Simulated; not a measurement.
# How long does B2PLYP take for Sn7?

Sn7 has 7 atoms, and is taken here with a charge of +1 and with spin multiplicity 2. A run at the B2PLYP/def2-SVP level (182 basis functions) needed 46 s, on 4 threads of an Arm Neoverse V1, building on an earlier run.

Neighbour distances: Sn–Sn 3.07 to 3.22 Å. Single points, run with an electronic-structure code. Settings: def2-SVP (182 functions); unrestricted; no search from other starts; core potential. Hardware for each run: 4 threads of an Arm Neoverse V1.

| Method | Energy (hartree) | Wall time | Notes |
| --- | --- | --- | --- |
| PBE-D4 | −1500.18538 | 33 s | started from an earlier run |
| PBE0-D4 | −1500.21437 | 2.4 min |  |
| B2PLYP | −1498.22651 | 46 s | 28 frozen orbitals; started from an earlier run |

No ratio to PBE-D4 is drawn for PBE0-D4 or B2PLYP, because of different settings or a start from an earlier run.

The B2PLYP run was launched with `dft run in.yaml --threads 4 --pin off --events-out ev --progress --plain --max-ram 4787MiB`.

Times are wall-clock times, each measured once on a shared host, where other jobs can slow it. The times of the program are those of a development build of December 2026. The results hold for the settings shown, and need not be converged.
